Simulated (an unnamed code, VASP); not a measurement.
# LaTl: results and run times by method

The system is a crystal of composition LaTl. A relaxation of cell and atoms at the r²SCAN level (2 atoms, 6×6×6 k mesh) took 9.2 min in VASP, with 1 MPI rank on an Intel Xeon.

Starting cell: 2 atoms, space group F-43m, edges of 4.431 Å, angles of 60°, 30.75 Å³ per atom. Relaxation of cell and atoms, computed with the unnamed code. Settings: plane waves to 420 eV with PAW; a 5×5×5 k mesh; no spin polarisation; PBE. Result: relaxed volume 47.67 Å³/atom, no gap.

Starting cell: 2 atoms, space group F-43m, edges of 4.837 Å, angles of 60°, 40.00 Å³ per atom. Relaxation of cell and atoms, computed with VASP 6.6.1. Settings: plane waves to 550 eV with PAW (La, Tl_d); a 6×6×6 k mesh; no spin polarisation. r²SCAN took 9.2 min with 1 MPI rank on an Intel Xeon. Result: relaxed volume 46.82 Å³/atom, no gap.

The time of r²SCAN includes a first relaxation with PBE, which took 3.5 min.

Each step of the r²SCAN run was launched with `mpirun -np 1 vasp_std > vasp.out`.

Times are wall-clock times, each measured once on a host shared with other jobs, which makes it rough. The unnamed code was a development build of December 2026. Results belong to these settings; their convergence is not shown here.
